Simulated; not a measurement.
# MgCd7O8 at 2 levels of theory: results, times and hardware

The system is a periodic cell of composition MgCd7O8. A run at the HSE06+SOC level (128 atoms, 1×1×1 k mesh) needed 15 min, on one NVIDIA GB200 GPU and 8 threads of an Arm Neoverse V2.

Cell: 128 atoms, space group P1, edges of 13.124 Å, angles of 60°, 12.49 Å³ per atom. Single point with forces, populations and analysis of states, computed with an electronic-structure code. Settings: plane waves to 420 eV with PAW; a 1×1×1 k mesh; noncollinear spin. HSE06+SOC took 15 min on one NVIDIA GB200 GPU and 8 threads of an Arm Neoverse V2. Result: gap 1.15 eV, largest force 0.105 eV/Å.

Starting cell: 128 atoms, space group P1, edges of 13.105 Å, angles of 60°, 12.43 Å³ per atom. Relaxation of the atoms and part of the cell, run with an electronic-structure code. Further output: populations. Settings: plane waves to 420 eV with PAW; a 1×1×1 shifted k mesh; no spin polarisation. PBEsol took 6.1 s on one NVIDIA GB200 GPU and 8 threads of an Arm Neoverse V2. Result: relaxed volume 12.49 Å³/atom, gap 1.15 eV.

The HSE06+SOC run was launched with `dft run in.yaml --threads 8 --pin off --max-ram 118750MiB --runs-dir r --events-out ev --progress --plain --backend cuda --devices 0, --max-vram 170GiB`.

Each time is the wall time of a single run on a shared host, where other jobs can slow it. Other jobs may have used the GPU too. The times of the program are those of a development build of December 2026. With spin, its times can include a search for a lower state. Gaps are read on the k mesh, which can miss the band edges. The results hold for the settings shown, and need not be converged.
